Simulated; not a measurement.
# The cost of calculations on C3H2B

C3H2B (SMILES [CH]=BC#C) has 6 atoms, and is taken here as neutral and with spin multiplicity 2. A run at the MP2/def2-TZVPP level (152 basis functions) needed 9.9 s, on 1 thread of an AMD EPYC 9R45 (Zen 5). Every run below took under a minute.

Neighbour distances: C–C 1.24 Å, B–C 1.37 to 1.47 Å, C–H 1.08 to 1.09 Å. Single points, computed with an electronic-structure code. Settings: unrestricted. Each one ran with 1 thread of an AMD EPYC 9R45 (Zen 5).

| Method | Basis | Energy (hartree) | Correlation energy (hartree) | Dipole (D) | Wall time | Notes |
| --- | --- | --- | --- | --- | --- | --- |
| PBE0 | def2-TZVPD (166 functions) | −140.05252 | – | 1.08 | 6.3 s | also forces |
| MP2 | def2-TZVPP (152 functions) | −139.84397 | −0.50365 | – | 9.9 s | 4 frozen orbitals |
| CCSD(T) | def2-SVP (66 functions) | −139.66069 | −0.47666 | – | 3.0 s | 4 frozen orbitals |

No ratio to PBE0/def2-TZVPD is drawn for MP2/def2-TZVPP or CCSD(T)/def2-SVP, since the runs differ in settings. ⟨S²⟩ of the unrestricted determinant reaches 1.00, against 0.75 for a pure spin state. The T1 diagnostic reaches 0.047, so coupled cluster is less dependable here than usual.

Another geometry was used too. Neighbour distances: C–C 1.21 Å, B–C 1.35 to 1.47 Å, C–H 1.05 to 1.06 Å. Single point, run with an electronic-structure code. Settings: def2-SVP (66 functions); unrestricted; no search from other starts. r²SCAN-D4 took 7.5 s on 1 thread of an AMD EPYC 9R45 (Zen 5). Result: energy −139.99384 hartree.

The MP2/def2-TZVPP run was launched with `dft run input.yaml --threads 1 --pin off --max-ram 2610MiB --events-out events.jsonl --progress --plain --runs-dir runs`.

Each time is the wall time of a single run on a host shared with other jobs, which makes it rough. The program was a development build of December 2026, and later builds may differ in speed. Unless noted, its times include a search for a lower state from other starts. Results belong to these settings; their convergence is not shown here.
